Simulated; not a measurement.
# LiHg2In at 2 levels of theory: results, times and hardware

The system is a crystal of composition LiHg2In. A relaxation of cell and atoms at the r²SCAN level (4 atoms, 12×12×12 k mesh) took 83 s, on 1 thread of an Arm Neoverse V2.

Starting cell: 4 atoms, space group Fm-3m, edges of 5.103 Å, angles of 60°, 23.49 Å³ per atom. Relaxations of cell and atoms, run with an electronic-structure code. Settings: a 12×12×12 k mesh; no spin polarisation.
- PBE (plane waves to 420 eV with PAW): 18 s on 1 thread of an Intel Xeon 6975P-C (Granite Rapids); relaxed volume 22.98 Å³/atom, no gap
- r²SCAN (plane waves to 500 eV with PAW): 83 s on 1 thread of an Arm Neoverse V2; relaxed volume 21.85 Å³/atom, no gap

No ratio is drawn from the two times, since the runs differ in hardware and settings.

The r²SCAN run was launched with `dft run input.yaml --threads 1 --pin off --max-ram 2560MiB --backend cpu --events-out ev --progress --plain --runs-dir out`.

Times are wall-clock times, each measured once on a shared host, where other jobs can slow it. The program was a development build of December 2026, and later builds may differ in speed. Results belong to these settings; their convergence is not shown here.
